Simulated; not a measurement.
# ZrH3: results and run times by method

ZrH3 has 4 atoms, and is taken here with a charge of +1 and with spin multiplicity 7, which need not be its ground state. A run at the CCSDT(Q)/def2-TZVPP level (98 basis functions) needed 16 s, on one NVIDIA H100 GPU and 2 threads of an AMD EPYC 7R13 (Zen 3).

Neighbour distances: Zr–H 2.05 to 2.45 Å. Single points, computed with an electronic-structure code. Settings: def2-TZVPP (98 functions); unrestricted; core potential.

| Method | Energy (hartree) | Correlation energy (hartree) | Wall time | Hardware | Notes |
| --- | --- | --- | --- | --- | --- |
| PBE | −48.03019 | – | 8.5 s | 1 × NVIDIA H100 + 2 threads, AMD EPYC 7R13 (Zen 3) |  |
| B97M-V | −48.02342 | – | 14 s | 1 × NVIDIA H100 + 2 threads, AMD EPYC 7R13 (Zen 3) |  |
| r²SCAN | −48.05326 | – | 14 s | 1 × NVIDIA H100 + 2 threads, AMD EPYC 7R13 (Zen 3) |  |
| HF | −47.56242 | – | 3.7 s | 1 thread, AMD EPYC 7R13 (Zen 3) |  |
| B3LYP | −48.03193 | – | 5.5 s | 1 × NVIDIA H100 + 2 threads, AMD EPYC 7R13 (Zen 3) |  |
| PBE0 | −48.01388 | – | 7.5 s | 1 × NVIDIA H100 + 2 threads, AMD EPYC 7R13 (Zen 3) |  |
| ωB97M-V | −47.90778 | – | 11 s | 1 × NVIDIA H100 + 2 threads, AMD EPYC 7R13 (Zen 3) |  |
| B2PLYP | −47.84575 | – | 8.5 s | 1 × NVIDIA H100 + 2 threads, AMD EPYC 7R13 (Zen 3) | 4 frozen orbitals |
| RPA@PBE | −47.70744 | −0.16116 | 12 s | 1 × NVIDIA H100 + 2 threads, AMD EPYC 7R13 (Zen 3) | 4 frozen orbitals |
| CCSD(T) | −47.60861 | −0.04619 | 29 s | 1 × NVIDIA H100 + 2 threads, AMD EPYC 7R13 (Zen 3) | 4 frozen orbitals |
| CCSDT(Q) | −47.60897 | −0.04654 | 16 s | 1 × NVIDIA H100 + 2 threads, AMD EPYC 7R13 (Zen 3) | 4 frozen orbitals |

No ratio to PBE is drawn for the higher levels, because of searches for a lower state. CCSDT(Q) lies 0.36 millihartree below CCSD(T). A busy host probably lengthened several of these runs.

The CCSDT(Q) run was launched with `dft run in.yaml --threads 2 --pin off --events-out ev --progress --plain --max-ram 24576MiB --backend cuda --devices 0, --max-vram 18GiB`.

Each time is the wall time of a single run on a shared host, where other jobs can slow it. Other jobs may have used the GPU too. The times of the program are those of a development build of December 2026. Unless noted, its times include a search for a lower state from other starts. Results belong to these settings; their convergence is not shown here.
